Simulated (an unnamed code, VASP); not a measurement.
# B32N33: results and run times by method

The system is a supercell of composition B32N33 with a charge of −2 per cell. A run at the HSE06 level (65 atoms, 1×1×1 shifted k mesh) needed 8.5 s in the unnamed code, on one NVIDIA GB200 GPU and 8 threads of an Arm Neoverse V2.

Cell: 65 atoms, edges of 7.212 Å, angles of 90°, 5.77 Å³ per atom. Single point with forces, populations and analysis of states, run with the unnamed code. Settings: plane waves to 420 eV with PAW; a 1×1×1 shifted k mesh; spin-polarised; symmetry off. HSE06 took 8.5 s on one NVIDIA GB200 GPU and 8 threads of an Arm Neoverse V2. Result: gap 0.65 eV, largest force 0.257 eV/Å, net moment 1.00 μB.

At one k point in this cell, the results of HSE06 may be off.

The cell is the same as above. Single point with forces, stress and populations, run with VASP 6.6.1. Settings: plane waves to 520 eV with PAW (B, N); a 1×1×1 shifted k mesh; spin-polarised; symmetry off; PBEsol. Result: no gap, largest force 0.207 eV/Å.

The HSE06 run was launched with `dft run in.yaml --threads 8 --pin off --max-ram 118750MiB --runs-dir r --events-out ev --progress --plain --backend cuda --devices 0, --max-vram 170GiB`.

Each time is the wall time of a single run on a shared host, where other jobs can slow it. Other jobs may have used the GPU too. The times of the unnamed code are those of a development build of December 2026. With spin, its times can include a search for a lower state. Gaps lie between the cell's highest filled and lowest empty level on the k mesh. The 1×1×1 mesh is coarse, and a denser one would cost more. Results belong to these settings; their convergence is not shown here.
